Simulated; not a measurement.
# How long does r²SCAN take for SiO3?

The system is a crystal of composition SiO3. A run at the r²SCAN level (8 atoms, 4×8×8 k mesh) took 16 s, on 1 thread of an AMD EPYC 9R45 (Zen 5).

Cell: 8 atoms, space group Ama2, edges of 5.380, 6.045 and 6.045 Å, angles of 146.4°, 90° and 90°, 13.61 Å³ per atom. Single points with forces and stress, run with an electronic-structure code. Settings: a 4×8×8 k mesh; no spin polarisation. Hardware for each run: 1 thread of an AMD EPYC 9R45 (Zen 5).

| Method | Basis | Gap (eV) | Pressure (GPa) | Largest force (eV/Å) | Wall time | Notes |
| --- | --- | --- | --- | --- | --- | --- |
| PBE | PAW, 420 eV | 2.77 | 0.0 | 0.001 | 2.0 min | also bands on a path, DOS, Bader charges, populations and fields on a grid |
| r²SCAN | PAW, 500 eV | 3.44 | −4.7 | 0.512 | 16 s |  |

No cost ratio is given, since the runs differ in settings.

The r²SCAN run was launched with `dft run input.yaml --threads 1 --pin off --max-ram 2560MiB --backend cpu --events-out ev --progress --plain --runs-dir out`.

Times are wall-clock times, each measured once on a host shared with other jobs, which makes it rough. The program was a development build of December 2026, and later builds may differ in speed. Gaps are read on the k mesh, which can miss the band edges. Results belong to these settings; their convergence is not shown here.
